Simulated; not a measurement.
# Timings for CH2S2: PBE, CCSD(T) and more

CH2S2 has 5 atoms, and is taken here as neutral and with spin multiplicity 1. A run at the CCSD(T)/def2-TZVPP level (143 basis functions) needed 11 s, on 2 threads of an Arm Neoverse V2. Every run below took under a minute.

Neighbour distances: C–S 1.53 Å, S–H 1.34 to 1.35 Å. No bond of normal length joins CS and H2S, which come within 2.44 Å. Single points, run with an electronic-structure code. Settings: def2-TZVPP (143 functions). Each run used 2 threads of an Arm Neoverse V2.

| Method | Energy (hartree) | Correlation energy (hartree) | HOMO–LUMO gap (eV) | Wall time | Notes |
| --- | --- | --- | --- | --- | --- |
| PBE-D4 | −835.25443 | – | – | 0.95 s |  |
| r²SCAN-D4 | −835.56327 | – | – | 2.3 s |  |
| B3LYP-D4 | −835.68983 | – | – | 1.4 s |  |
| PBE0-D4 | −835.31468 | – | 4.40 | 1.4 s |  |
| ωB97M-V | −835.58796 | – | – | 4.2 s |  |
| CCSD(T) | −834.62381 | −0.56647 | – | 11 s | 11 frozen orbitals |

On like hardware and at like settings, ωB97M-V took about 1.8 times as long as r²SCAN-D4, and CCSD(T) about 4.6 times.

The CCSD(T) run was launched with `dft run in.yaml --threads 2 --pin off --events-out ev --progress --plain --max-ram 4352MiB`.

Times are wall-clock times, each measured once on a host shared with other jobs, which makes it rough. The times of the program are those of a development build of December 2026. Unless noted, its times include a search for a lower state from other starts. Results belong to these settings; their convergence is not shown here.
